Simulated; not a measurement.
How long does CCSD(T) take for CH7AsSSi?

CH7AsSSi (SMILES [SiH3]SC[AsH2]) has 11 atoms, and is taken here as neutral and with spin multiplicity 1. A run at the CCSD(T)/def2-TZVPP level (261 basis functions) took 3.1 min, on 4 threads of an Arm Neoverse V2. Every run below took under five minutes.

Neighbour distances include: C–As 1.98 Å, Si–S 2.13 Å, C–S 1.81 Å, As–H 1.52 to 1.53 Å. Single points, computed with an electronic-structure code. Each one ran with 4 threads of an Arm Neoverse V2.

Method     Basis                       Energy (hartree)  Correlation energy (hartree)  HOMO–LUMO gap (eV)  Dipole (D)  Wall time  Notes
LDA        def2-TZVPP (261 functions)  −2959.67951       –                             4.45                –           1.4 s
revPBE-D4  def2-TZVPP (261 functions)  −2965.62122       –                             4.61                –           2.1 s
B97M-V     def2-TZVPP (261 functions)  −2965.33006       –                             5.04                –           10 s
r²SCAN-D4  def2-TZVPP (261 functions)  −2965.82868       –                             5.06                1.18        5.5 s      also forces
HSE06-D4   def2-TZVPP (261 functions)  −2965.32349       –                             5.77                –           4.0 s
LC-ωPBE    def2-TZVPP (261 functions)  −2965.38555       –                             11.31               –           2.8 s
PBE0-D4    def2-TZVPP (261 functions)  −2965.33933       –                             6.54                –           3.7 s
PBE-QIDH   def2-TZVPP (261 functions)  −2964.83337       –                             –                   –           6.0 s      20 frozen orbitals
MP2        def2-QZVPP (496 functions)  −2963.79151       −1.07669                      –                   –           23 s       20 frozen orbitals
RPA@PBE    def2-TZVPP (261 functions)  −2963.87586       −1.29414                      –                   –           5.5 s      20 frozen orbitals
CCSD(T)    def2-TZVPP (261 functions)  −2963.49265       −0.84532                      –                   –           3.1 min    20 frozen orbitals

On like hardware and at like settings, PBE-QIDH/def2-TZVPP took about 4.5 times as long as LDA/def2-TZVPP, RPA@PBE/def2-TZVPP about 4.1 times and CCSD(T)/def2-TZVPP about 140 times. No ratio to LDA/def2-TZVPP is drawn for r²SCAN-D4/def2-TZVPP or MP2/def2-QZVPP, since the runs differ in settings.

The CCSD(T)/def2-TZVPP run was launched with:
    dft run in.yaml --threads 4 --pin off --events-out ev --progress --plain --max-ram 10444MiB

Times are wall-clock times, each measured once on a shared host, where other jobs can slow it. The program was a development build of December 2026, and later builds may differ in speed. Unless noted, its times include a search for a lower state from other starts. Results belong to these settings; their convergence is not shown here.
